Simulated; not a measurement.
# What HF and r²SCAN cost for C4H5F3OS

C4H5F3OS (SMILES CC(=S)OC(F)C(F)F) has 14 atoms, and is taken here as neutral and with spin multiplicity 1. A run at the r²SCAN-D4/def2-SVP level (155 basis functions) needed 2.2 s, on 4 threads of an Arm Neoverse V1.

Neighbour distances include: C–S 1.62 Å, C–F 1.34 to 1.37 Å, C–O 1.35 to 1.38 Å, C–C 1.49 to 1.54 Å. Single points, computed with an electronic-structure code. Each one ran with 4 threads of an Arm Neoverse V1.

| Method | Basis | Energy (hartree) | Wall time | Notes |
| --- | --- | --- | --- | --- |
| r²SCAN-D4 | def2-SVP (155 functions) | −927.55915 | 2.2 s | no search from other starts |
| HF | STO-3G (54 functions) | −913.63078 | 0.26 s |  |

No cost ratio is given, since the runs differ in settings.

The r²SCAN-D4/def2-SVP run was launched with `dft run input.yaml --threads 4 --pin off --max-ram 7830MiB --events-out events.jsonl --progress --plain --runs-dir runs`.

Each time is the wall time of a single run on a shared host, where other jobs can slow it. The times of the program are those of a development build of December 2026. Unless noted, its times include a search for a lower state from other starts. Results belong to these settings; their convergence is not shown here.
